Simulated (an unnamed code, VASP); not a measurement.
# Y2Zr at 2 levels of theory: results, times and hardware

The system is a crystal of composition Y2Zr. A relaxation of cell and atoms at the r²SCAN level (6 atoms, 4×4×4 k mesh) finished in 11 min in VASP, with 1 MPI rank on an Intel Xeon.

Starting cell: 6 atoms, space group Fd-3m, edges of 6.252 Å, angles of 60°, 28.81 Å³ per atom. Relaxation of cell and atoms, computed with VASP 6.6.1. Settings: plane waves to 550 eV with PAW (Y_sv, Zr_sv); a 4×4×4 k mesh; no spin polarisation. r²SCAN took 11 min with 1 MPI rank on an Intel Xeon. Result: relaxed volume 29.58 Å³/atom, no gap.

The time of r²SCAN includes a first relaxation with PBE, which took 2.1 min.

Starting cell: 6 atoms, space group Fd-3m, edges of 6.278 Å, angles of 60°, 29.15 Å³ per atom. Relaxation of cell and atoms, run with the unnamed code. Settings: plane waves to 420 eV with PAW; an 8×8×8 k mesh; no spin polarisation. PBE result: relaxed volume 29.25 Å³/atom, no gap.

Each step of the r²SCAN run was launched with `mpirun -np 1 vasp_std > vasp.out`.

Times are wall-clock times, each measured once on a shared host, where other jobs can slow it. The unnamed code was a development build of December 2026. The results hold for the settings shown, and need not be converged.
